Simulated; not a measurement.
C2H10Si3 at 8 levels of theory: results, times and hardware

C2H10Si3 has 15 atoms, and is taken here as neutral and with spin multiplicity 1. A run at the CCSD(T)/def2-TZVPP level (328 basis functions) needed 5.0 s, on one NVIDIA H100 GPU and 2 threads of an AMD EPYC 7R13 (Zen 3).

Neighbour distances: Si–Si 2.47 to 2.58 Å, Si–C 1.82 to 1.95 Å, Si–H 1.49 to 1.52 Å, C–H 1.09 Å. Single points, computed with an electronic-structure code. Hardware for each run: one NVIDIA H100 GPU and 2 threads of an AMD EPYC 7R13 (Zen 3).

Method     Basis                       Energy (hartree)  Correlation energy (hartree)  HOMO–LUMO gap (eV)  Dipole (D)  Wall time  Notes
PBE-D4     def2-TZVPP (328 functions)  −950.16881        –                             3.18                2.32        3.1 s      also forces
r²SCAN-D4  def2-TZVPP (328 functions)  −950.59664        –                             3.46                2.43        3.0 s      also forces
PBE0-D4    def2-TZVPP (328 functions)  −950.26879        –                             4.82                –           2.5 s
ωB97M-V    def2-TZVPP (328 functions)  −950.59536        –                             8.50                2.33        4.5 s      also forces
ωB97X-V    def2-TZVPP (328 functions)  −950.55824        –                             8.76                –           3.4 s
B2PLYP     def2-TZVPP (328 functions)  −950.26790        –                             –                   –           3.2 s      17 frozen orbitals
MP2        def2-QZVPP (624 functions)  −949.16692        −0.78887                      –                   –           4.2 s      17 frozen orbitals
CCSD(T)    def2-TZVPP (328 functions)  −949.19491        −0.84692                      –                   –           5.0 s      17 frozen orbitals

No ratio to PBE-D4/def2-TZVPP is drawn for the higher levels, because of different settings or a GPU on a shared host.

The CCSD(T)/def2-TZVPP run was launched with:
    dft run in.yaml --threads 2 --pin off --events-out ev --progress --plain --max-ram 22528MiB --backend cuda --devices 0, --max-vram 18GiB

Each time is the wall time of a single run on a host shared with other jobs, which makes it rough. Other jobs may have used the GPU too. The program was a development build of December 2026, and later builds may differ in speed. Unless noted, its times include a search for a lower state from other starts. The results hold for the settings shown, and need not be converged.
